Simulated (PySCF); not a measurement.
What BLYP and PBE0 cost for C6H12BFO4

C6H12BFO4 has 24 atoms, and is taken here as neutral and with spin multiplicity 1. An NMR calculation at the PBE0/pcSseg-1 level (264 basis functions) needed 93 s in PySCF, on 1 thread of an Arm Neoverse V1. Every run below took under five minutes.

Neighbour distances include: C–F 1.38 Å, C–O 1.40 Å, B–O 1.35 to 1.37 Å, C–C 1.31 to 1.54 Å. No bond of normal length joins C6H9FO and BH3O3, which come within 1.99 Å. NMR calculations, computed with PySCF 2.14.0 (with in-house routines). Settings: density fitting. Each one ran with 1 thread of an Arm Neoverse V1.

Method  Basis                     Mean C shielding (ppm)  Mean H shielding (ppm)  HOMO–LUMO gap (eV)  Wall time  Notes
BLYP    pcSseg-0 (132 functions)  104.8                   29.75                   4.13                51 s
PBE0    pcSseg-1 (264 functions)  108.4                   28.08                   6.89                93 s       also field gradients

No ratio is drawn from the two times, since the runs differ in settings.

Times are wall-clock times, each measured once on a shared host, where other jobs can slow it. Results belong to these settings; their convergence is not shown here.
